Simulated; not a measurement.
What r²SCAN and PBE0 cost for C6H4HfO

C6H4HfO (SMILES C#[C][Hf]([OH])([C]#C)[C]#C) has 12 atoms, and is taken here as neutral and with spin multiplicity 3, which need not be its ground state. A run at the PBE0/def2-SVPD level (210 basis functions) finished in 65 s, on 2 threads of an Arm Neoverse V2. Every run below took under five minutes.

Neighbour distances include: Hf–O 1.89 Å, Hf–C 2.19 Å, C–C 1.23 Å, O–H 0.96 Å. Single point, run with an electronic-structure code. Settings: def2-SVPD (210 functions); unrestricted; core potential. PBE0 took 65 s on 2 threads of an Arm Neoverse V2. Result: energy −353.41926 hartree.

Another geometry was used too. Neighbour distances include: Hf–O 1.96 Å, Hf–C 2.24 Å, C–C 1.21 Å, O–H 0.96 Å. Single point, computed with an electronic-structure code. Settings: def2-SVP (150 functions); unrestricted; no search from other starts; core potential. r²SCAN-D4 took 60 s on 2 threads of an Arm Neoverse V2. Result: energy −353.62773 hartree.

The PBE0/def2-SVPD run was launched with:
    dft run input.yaml --threads 2 --pin off --max-ram 6090MiB --events-out events.jsonl --progress --plain --runs-dir runs

Each time is the wall time of a single run on a host shared with other jobs, which makes it rough. The program was a development build of December 2026, and later builds may differ in speed. Unless noted, its times include a search for a lower state from other starts. The results hold for the settings shown, and need not be converged.
